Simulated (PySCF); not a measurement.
# C8H19B: results and run times by method

C8H19B (SMILES BC(C)C(C)CC(C)C) has 28 atoms, and is taken here as neutral and with spin multiplicity 1. A run at the ωB97X-D3(BJ)/ma-def2-SVP level (257 basis functions) needed 31 s in PySCF, on 1 thread of an Intel Xeon Platinum 8488C (Sapphire Rapids). Every run below took under a minute.

Neighbour distances: C–C 1.52 to 1.54 Å, B–C 1.55 Å, C–H 1.10 to 1.13 Å, B–H 1.21 Å. Single points, computed with PySCF 2.14.0 (with in-house routines). Settings: density fitting. Each one ran with 1 thread of an Intel Xeon Platinum 8488C (Sapphire Rapids).

| Method | Basis | Energy (hartree) | HOMO–LUMO gap (eV) | Dipole (D) | Wall time |
| --- | --- | --- | --- | --- | --- |
| BP86-D3(BJ) | cc-pVDZ (221 functions) | −341.14273 | 4.74 | 0.85 | 41 s |
| ωB97X-D3(BJ) | ma-def2-SVP (257 functions) | −341.11576 | 11.46 | 0.70 | 31 s |

No cost ratio is given, since the runs differ in settings.

Each time is the wall time of a single run on a shared host, where other jobs can slow it. The results hold for the settings shown, and need not be converged.
